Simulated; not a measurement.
# CH4NSn: results and run times by method

CH4NSn has 7 atoms, and is taken here with a charge of +1 and with spin multiplicity 1. A run at the CCSD(T)/def2-TZVPP level (168 basis functions) took 57 s, on 2 threads of an Arm Neoverse V1. Every run below took under a minute.

Neighbour distances: Sn–N 1.96 Å, C–N 1.18 Å, Sn–H 1.68 Å, H–H 0.77 Å. No bond of normal length joins CH2NSn and H2, which come within 2.32 Å. Single points, run with an electronic-structure code. Settings: def2-TZVPP (168 functions); core potential. Hardware for each run: 2 threads of an Arm Neoverse V1.

| Method | Energy (hartree) | Correlation energy (hartree) | HOMO–LUMO gap (eV) | Wall time | Notes |
| --- | --- | --- | --- | --- | --- |
| PBE-D4 | −309.07838 | – | – | 2.0 s |  |
| r²SCAN-D4 | −309.22334 | – | – | 3.9 s |  |
| B3LYP-D4 | −309.28696 | – | – | 2.8 s |  |
| PBE0-D4 | −309.08997 | – | 4.99 | 2.4 s |  |
| ωB97M-V | −309.11503 | – | – | 9.0 s |  |
| CCSD(T) | −308.37180 | −0.69175 | – | 57 s | 6 frozen orbitals |

At the same numerical settings on the same kind of machine, r²SCAN-D4 took about 2.0 times as long as PBE-D4, ωB97M-V about 4.6 times and CCSD(T) about 29 times.

The CCSD(T) run was launched with `dft run in.yaml --threads 2 --pin off --events-out ev --progress --plain --max-ram 4352MiB`.

Times are wall-clock times, each measured once on a host shared with other jobs, which makes it rough. The times of the program are those of a development build of December 2026. Unless noted, its times include a search for a lower state from other starts. Results belong to these settings; their convergence is not shown here.
